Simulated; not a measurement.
# AlSi2NH8O2 at 2 levels of theory: results, times and hardware

AlSi2NH8O2 has 14 atoms, and is taken here with a charge of −1 and with spin multiplicity 2. A run at the PBE0/def2-SVPD level (202 basis functions) needed 13 s, on 2 threads of an Arm Neoverse V1.

Neighbour distances include: Si–O 1.62 Å, Al–O 1.68 Å, Al–N 1.75 Å, Si–H 1.49 Å. Single point, run with an electronic-structure code. Settings: STO-3G (50 functions); unrestricted. ωB97 took 21 s on 4 threads of an Intel Xeon Platinum 8375C (Ice Lake). Result: energy −1018.71161 hartree.

Another geometry was used too. Neighbour distances include: Si–O 1.64 Å, Al–O 1.69 Å, Al–N 1.76 Å, Si–H 1.50 Å. Single point, computed with an electronic-structure code. Settings: def2-SVPD (202 functions); unrestricted; no search from other starts. PBE0 took 13 s on 2 threads of an Arm Neoverse V1. Result: energy −1030.65222 hartree.

The PBE0/def2-SVPD run was launched with `dft run input.yaml --threads 2 --pin off --max-ram 6090MiB --events-out events.jsonl --progress --plain --runs-dir runs`.

Each time is the wall time of a single run on a shared host, where other jobs can slow it. The program was a development build of December 2026, and later builds may differ in speed. Unless noted, its times include a search for a lower state from other starts. Results belong to these settings; their convergence is not shown here.
